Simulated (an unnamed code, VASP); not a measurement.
# Timings for CsCoF3: PBE and r²SCAN

The system is a crystal of composition CsCoF3. A run at the r²SCAN level (5 atoms, 4×4×4 k mesh) finished in 4.7 s in the unnamed code, on 1 thread of an Intel Xeon Platinum 8259CL (Cascade Lake).

Starting cell: 5 atoms, space group Pm-3m, edges of 4.334 Å, angles of 90°, 16.29 Å³ per atom. Relaxation of cell and atoms, run with VASP 6.6.1. Further output: populations. Settings: plane waves to 600 eV with PAW (Co, Cs_sv, F); an 8×8×8 k mesh; spin-polarised; PBE+U (U = 3.32 eV on Co). Result: relaxed volume 15.53 Å³/atom, no gap, net moment 3.00 μB.

Another cell: 5 atoms, space group Pm-3m, edges of 4.229 Å, angles of 90°, 15.13 Å³ per atom. Single point with forces and stress, computed with the unnamed code. Settings: plane waves to 500 eV with PAW; a 4×4×4 k mesh; no spin polarisation. r²SCAN took 4.7 s on 1 thread of an Intel Xeon Platinum 8259CL (Cascade Lake). Result: no gap, pressure −5.4 GPa.

The r²SCAN run was launched with `dft run input.yaml --threads 1 --pin off --max-ram 2560MiB --backend cpu --events-out ev --progress --plain --runs-dir out`.

Each time is the wall time of a single run on a shared host, where other jobs can slow it. The times of the unnamed code are those of a development build of December 2026. The results hold for the settings shown, and need not be converged.
